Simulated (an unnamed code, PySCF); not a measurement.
C5H8Se at 4 levels of theory: results, times and hardware

C5H8Se (SMILES CC1C=C[Se]C1) has 14 atoms, and is taken here as neutral and with spin multiplicity 1. A run at the CCSD(T)/def2-SVP level (142 basis functions) finished in 31 s in the unnamed code, on 4 threads of an Arm Neoverse V2.

Neighbour distances: C–Se 1.90 to 1.97 Å, C–C 1.34 to 1.53 Å, C–H 1.09 to 1.10 Å. Single points, computed with the unnamed code. Each one ran with 4 threads of an Arm Neoverse V2.

Method   Basis                       Energy (hartree)  Correlation energy (hartree)  Wall time  Notes
MP2      def2-TZVPP (315 functions)  −2594.99767       −1.11164                      11 s       14 frozen orbitals
CCSD(T)  def2-SVP (142 functions)    −2594.38572       −1.01089                      31 s       14 frozen orbitals

No cost ratio is given, since the runs differ in settings.

Another geometry was used too. Neighbour distances: C–Se 1.89 to 1.98 Å, C–C 1.32 to 1.53 Å, C–H 1.08 to 1.10 Å. TDDFT calculation with polarisability and fields on a grid, run with PySCF 2.14.0 (with in-house routines). Settings: def2-SVPD (205 functions); density fitting; PBE0 (6 singlets and 2 triplets). Result: lowest singlet excitation 4.10 eV, HOMO–LUMO gap 5.60 eV.

Neighbour distances: C–Se 1.89 to 1.98 Å, C–C 1.32 to 1.53 Å, C–H 1.08 to 1.10 Å. Single point, run with the unnamed code. Settings: def2-SVP (142 functions); no search from other starts. r²SCAN-D4 took 2.0 s on 4 threads of an Arm Neoverse V2. Result: energy −2596.31764 hartree.

The CCSD(T)/def2-SVP run was launched with:
    dft run input.yaml --threads 4 --pin off --max-ram 7830MiB --events-out events.jsonl --progress --plain --runs-dir runs

Each time is the wall time of a single run on a shared host, where other jobs can slow it. The unnamed code was a development build of December 2026, and later builds may differ in speed. Unless noted, its times include a search for a lower state from other starts. Results belong to these settings; their convergence is not shown here.
